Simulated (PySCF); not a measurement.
The cost of calculations on Si3H7Br

Si3H7Br (SMILES [SiH3][SiH]([SiH3])Br) has 11 atoms, and is taken here as neutral and with spin multiplicity 1. An NMR calculation at the B3LYP/pcSseg-2 level (290 basis functions) finished in 52 s in PySCF, on 1 thread of an Arm Neoverse V1.

Neighbour distances: Si–Br 2.25 Å, Si–Si 2.34 Å, Si–H 1.49 to 1.50 Å. NMR calculations, computed with PySCF 2.14.0 (with in-house routines). Settings: pcSseg-2 (290 functions); density fitting. Hardware for each run: 1 thread of an Arm Neoverse V1.

Method     Mean H shielding (ppm)  HOMO–LUMO gap (eV)  Wall time
B97-D      27.42                   4.86                52 s
PBE        27.07                   4.74                51 s
B3LYP      27.44                   6.31                52 s
CAM-B3LYP  27.42                   8.98                63 s
PBE0       27.23                   6.67                43 s

At the same numerical settings on the same kind of machine, B3LYP took about as long as PBE. No ratio to PBE is drawn for CAM-B3LYP or PBE0, because of possibly different loads on the hosts.

Times are wall-clock times, each measured once on a host shared with other jobs, which makes it rough. Results belong to these settings; their convergence is not shown here.
